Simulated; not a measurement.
# HS2OI at 2 levels of theory: results, times and hardware

HS2OI (SMILES SOSI) has 5 atoms, and is taken here as neutral and with spin multiplicity 1. A run at the r²SCAN-D4/def2-SVP level (81 basis functions) finished in 0.88 s, on 2 threads of an AMD EPYC 9R14 (Zen 4). Every run below took under ten seconds.

Neighbour distances: S–I 2.37 Å, S–O 1.63 to 1.71 Å, S–H 1.34 Å. Single points, computed with an electronic-structure code. Each one ran with 2 threads of an AMD EPYC 9R14 (Zen 4).

| Method | Basis | Energy (hartree) | Wall time | Notes |
| --- | --- | --- | --- | --- |
| r²SCAN-D4 | def2-SVP (81 functions) | −1169.56353 | 0.88 s | no search from other starts; core potential |
| HF | STO-3G (51 functions) | −7711.41943 | 0.30 s |  |

No ratio is drawn from the two times, since the runs differ in settings.

The r²SCAN-D4/def2-SVP run was launched with `dft run input.yaml --threads 2 --pin off --max-ram 4350MiB --events-out events.jsonl --progress --plain --runs-dir runs`.

Each time is the wall time of a single run on a shared host, where other jobs can slow it. The times of the program are those of a development build of December 2026. Unless noted, its times include a search for a lower state from other starts. The results hold for the settings shown, and need not be converged.
